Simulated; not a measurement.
# Hf4Ru2Tl: results and run times by method

The system is a crystal of composition Hf4Ru2Tl. A run at the r²SCAN level (7 atoms, 8×8×4 k mesh) took 41 s, on 1 thread of an AMD EPYC 9R45 (Zen 5). Every run below took under five minutes.

Cell: 7 atoms, space group P-4m2, edges of 3.877, 3.877 and 9.744 Å, angles of 90°, 20.92 Å³ per atom. Single points with forces and stress, computed with an electronic-structure code. Settings: an 8×8×4 k mesh; no spin polarisation. Each run used 1 thread of an AMD EPYC 9R45 (Zen 5).
- PBE (plane waves to 420 eV with PAW; also bands on a path, DOS, Bader charges and populations): 2.1 min; no gap, pressure 0.0 GPa, largest force 0.001 eV/Å
- r²SCAN (plane waves to 500 eV with PAW): 41 s; no gap, pressure −2.8 GPa, largest force 0.038 eV/Å

No ratio is drawn from the two times, since the runs differ in settings.

The r²SCAN run was launched with `dft run input.yaml --threads 1 --pin off --max-ram 2560MiB --backend cpu --events-out ev --progress --plain --runs-dir out`.

Each time is the wall time of a single run on a shared host, where other jobs can slow it. The times of the program are those of a development build of December 2026. Results belong to these settings; their convergence is not shown here.
